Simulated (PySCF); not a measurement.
Timings for C5H12GeO3: OLYP and PBE0

C5H12GeO3 (SMILES COC1OCO[C]1(C)[GeH3]) has 21 atoms, and is taken here as neutral and with spin multiplicity 1. An NMR calculation at the PBE0/6-31G* level (168 basis functions) needed 31 s in PySCF, on 1 thread of an Arm Neoverse V1. Every run below took under a minute.

Neighbour distances include: Ge–C 1.99 Å, C–O 1.39 to 1.44 Å, C–C 1.52 to 1.54 Å, Ge–H 1.49 to 1.50 Å. NMR calculation, computed with PySCF 2.14.0 (with in-house routines). Settings: 6-31G* (168 functions); density fitting. PBE0 took 31 s on 1 thread of an Arm Neoverse V1. Result: mean C shielding 127.6 ppm, mean H shielding 28.93 ppm, HOMO–LUMO gap 7.98 eV.

Another geometry was used too. Neighbour distances include: Ge–C 1.99 Å, C–O 1.40 to 1.42 Å, C–C 1.53 to 1.54 Å, Ge–H 1.49 to 1.50 Å. Single point, computed with PySCF 2.14.0 (with in-house routines). Settings: pcseg-1 (199 functions); density fitting. OLYP took 40 s on 1 thread of an Arm Neoverse V1. Result: energy −2500.48968 hartree, HOMO–LUMO gap 6.01 eV, dipole 1.61 D.

Each time is the wall time of a single run on a shared host, where other jobs can slow it. Results belong to these settings; their convergence is not shown here.
